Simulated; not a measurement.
# The cost of calculations on CH5AlCl2O

CH5AlCl2O (SMILES [OH2+][AlH-]([Cl])[CH2]Cl) has 10 atoms, and is taken here as neutral and with spin multiplicity 1. A run at the CCSD(T)/def2-SVP level (107 basis functions) needed 7.8 s, on 2 threads of an Arm Neoverse V1.

Neighbour distances include: Al–Cl 2.15 Å, C–Cl 1.83 Å, Al–O 1.96 Å, Al–C 2.00 Å. Single points, run with an electronic-structure code. Each one ran with 2 threads of an Arm Neoverse V1.
- MP2 (def2-TZVPP, 258 functions; 17 frozen orbitals): 6.9 s; energy −1277.64639 hartree, correlation energy −0.89487 hartree
- CCSD(T) (def2-SVP, 107 functions; 17 frozen orbitals): 7.8 s; energy −1276.95759 hartree, correlation energy −0.74460 hartree

No cost ratio is given, since the runs differ in settings.

Another geometry was used too. Neighbour distances include: Al–Cl 2.03 Å, C–Cl 1.82 Å, Al–O 1.89 Å, Al–C 2.05 Å. Single point, run with an electronic-structure code. Settings: def2-SVP (107 functions); no search from other starts. r²SCAN-D4 took 2.4 s on 2 threads of an Arm Neoverse V1. Result: energy −1278.66108 hartree, HOMO–LUMO gap 6.38 eV.

The CCSD(T)/def2-SVP run was launched with `dft run input.yaml --threads 2 --pin off --max-ram 5220MiB --events-out events.jsonl --progress --plain --runs-dir runs`.

Times are wall-clock times, each measured once on a shared host, where other jobs can slow it. The program was a development build of December 2026, and later builds may differ in speed. Unless noted, its times include a search for a lower state from other starts. Results belong to these settings; their convergence is not shown here.
